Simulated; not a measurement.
What PBE and r²SCAN cost for LiNiPO4

The system is a periodic cell of composition LiNiPO4. A run at the r²SCAN level (28 atoms, 4×4×6 k mesh) needed 3.1 min, on 8 threads of an Intel Xeon at 2.7 GHz. Every run below took under five minutes.

Cell: 28 atoms, space group Pnma, edges of 10.372, 6.194 and 4.698 Å, angles of 90°, 10.78 Å³ per atom. Single points with forces, stress, bands on a path and populations, computed with an electronic-structure code. Settings: a 4×4×6 k mesh; spin-polarised. Each one ran with 8 threads of an Intel Xeon at 2.7 GHz.

Method    Basis        Gap (eV)  Pressure (GPa)  Largest force (eV/Å)  Net moment (μB)  Wall time  Notes
PBE+U     PAW, 420 eV  3.45      0.0             0.001                 8.00             3.6 min    U = 6.2 eV on Ni
PBEsol+U  PAW, 420 eV  3.24      −4.5            0.268                 8.00             2.2 min    U = 6.2 eV on Ni
r²SCAN    PAW, 500 eV  2.55      −6.8            0.630                 8.00             3.1 min

No ratio to PBE+U is drawn for r²SCAN, since the runs differ in settings.

The r²SCAN run was launched with:
    dft run input.yaml --threads 8 --pin off --max-ram 20480MiB --backend cpu --events-out ev --progress --plain --runs-dir out

Each time is the wall time of a single run on a host shared with other jobs, which makes it rough. The program was a development build of December 2026, and later builds may differ in speed. With spin, its times can include a search for a lower state. Gaps are read on the k mesh, which can miss the band edges. Some runs may not have reached the lowest state. Results belong to these settings; their convergence is not shown here.
